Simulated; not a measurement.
# How long does CCSD(T) take for C2H5BClF?

C2H5BClF (SMILES CBC(F)Cl) has 10 atoms, and is taken here as neutral and with spin multiplicity 1. A run at the CCSD(T)/def2-TZVPP level (236 basis functions) needed 85 s, on 4 threads of an Arm Neoverse V2.

Neighbour distances include: C–Cl 1.83 Å, C–F 1.35 Å, B–C 1.55 to 1.57 Å, C–H 1.09 to 1.10 Å. Single points, computed with an electronic-structure code. Each run used 4 threads of an Arm Neoverse V2.

| Method | Basis | Energy (hartree) | Correlation energy (hartree) | HOMO–LUMO gap (eV) | Dipole (D) | Wall time | Notes |
| --- | --- | --- | --- | --- | --- | --- | --- |
| PBE-D4 | def2-TZVPP (236 functions) | −663.77265 | – | 5.14 | 0.99 | 1.8 s | also forces |
| r²SCAN-D4 | def2-TZVPP (236 functions) | −664.06505 | – | 5.79 | 1.15 | 3.3 s | also forces |
| B3LYP-D4 | def2-TZVPP (236 functions) | −664.23684 | – | 7.14 | 1.18 | 3.1 s | also forces |
| PBE0-D4 | def2-TZVPP (236 functions) | −663.82654 | – | 7.58 | – | 1.9 s |  |
| ωB97X-V | def2-TZVPP (236 functions) | −664.07153 | – | 12.22 | – | 5.5 s |  |
| B2PLYP | def2-TZVPP (236 functions) | −663.91505 | – | – | – | 3.6 s | 9 frozen orbitals |
| MP2 | def2-QZVPP (448 functions) | −663.32879 | −0.95555 | – | – | 13 s | 9 frozen orbitals |
| CCSD(T) | def2-TZVPP (236 functions) | −663.31686 | −0.96530 | – | – | 85 s | 9 frozen orbitals |

At the same numerical settings on the same kind of machine, r²SCAN-D4/def2-TZVPP took about 1.9 times as long as PBE-D4/def2-TZVPP, and B3LYP-D4/def2-TZVPP about 1.7 times. No ratio to PBE-D4/def2-TZVPP is drawn for the other higher levels, since the runs differ in settings.

The CCSD(T)/def2-TZVPP run was launched with `dft run in.yaml --threads 4 --pin off --events-out ev --progress --plain --max-ram 10444MiB`.

Times are wall-clock times, each measured once on a host shared with other jobs, which makes it rough. The times of the program are those of a development build of December 2026. Unless noted, its times include a search for a lower state from other starts. The results hold for the settings shown, and need not be converged.
